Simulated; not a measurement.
Timings for WSiH2: PBE, MRCISD+Q and more

WSiH2 has 4 atoms, and is taken here as neutral and with spin multiplicity 1. A run at the MRCISD+Q(8,8)/def2-SVP level (60 basis functions) finished in 38 s, on 1 thread of an Arm Neoverse V1. Every run below took under five minutes.

Neighbour distances: W–Si 2.32 Å, Si–H 1.49 Å. Single points, computed with an electronic-structure code. Settings: def2-TZVPP (126 functions); unrestricted; core potential.

Method   Energy (hartree)  Correlation energy (hartree)  Wall time  Hardware                                            Notes
PBE      −357.49230        –                             24 s       1 × NVIDIA H100 + 2 threads, AMD EPYC 7R13 (Zen 3)
r²SCAN   −357.61305        –                             38 s       1 × NVIDIA H100 + 2 threads, AMD EPYC 7R13 (Zen 3)
HF       −356.34263        –                             72 s       1 thread, AMD EPYC 7R13 (Zen 3)
B3LYP    −357.64960        –                             13 s       1 × NVIDIA H100 + 2 threads, AMD EPYC 7R13 (Zen 3)
PBE0     −357.46567        –                             13 s       1 × NVIDIA H100 + 2 threads, AMD EPYC 7R13 (Zen 3)
ωB97M-V  −357.46775        –                             53 s       1 × NVIDIA H100 + 2 threads, AMD EPYC 7R13 (Zen 3)
B2PLYP   −357.27474        –                             38 s       1 × NVIDIA H100 + 2 threads, AMD EPYC 7R13 (Zen 3)  9 frozen orbitals
RPA@PBE  −356.81771        −0.52845                      13 s       1 × NVIDIA H100 + 2 threads, AMD EPYC 7R13 (Zen 3)  9 frozen orbitals

No ratio to PBE is drawn for the higher levels, because of searches for a lower state. ⟨S²⟩ of the unrestricted determinant reaches 2.58, against 0.00 for a pure spin state.

Another geometry was used too. Neighbour distances: W–Si 2.23 Å, Si–H 1.50 Å. Single points, computed with an electronic-structure code. Settings: def2-SVP (60 functions); core potential. Each run used 1 thread of an Arm Neoverse V1.

Method         Energy (hartree)  Correlation energy (hartree)  Wall time  Notes
PBE            −357.37873        –                             49 s       unrestricted
MP2            −356.41570        −0.19705                      36 s       9 frozen orbitals; unrestricted; also forces
MRCISD+Q(8,8)  −356.45441        –                             38 s       frozen core

No ratio to PBE is drawn for MP2 or MRCISD+Q(8,8), since the runs differ in settings. ⟨S²⟩ of the unrestricted determinant reaches 2.47, against 0.00 for a pure spin state.

The MRCISD+Q(8,8)/def2-SVP run was launched with:
    dft run in.yaml --threads 1 --pin off --events-out ev --progress --plain --max-ram 2393MiB

Times are wall-clock times, each measured once on a shared host, where other jobs can slow it. Other jobs may have used the GPU too. The program was a development build of December 2026, and later builds may differ in speed. Unless noted, its times include a search for a lower state from other starts. Results belong to these settings; their convergence is not shown here.
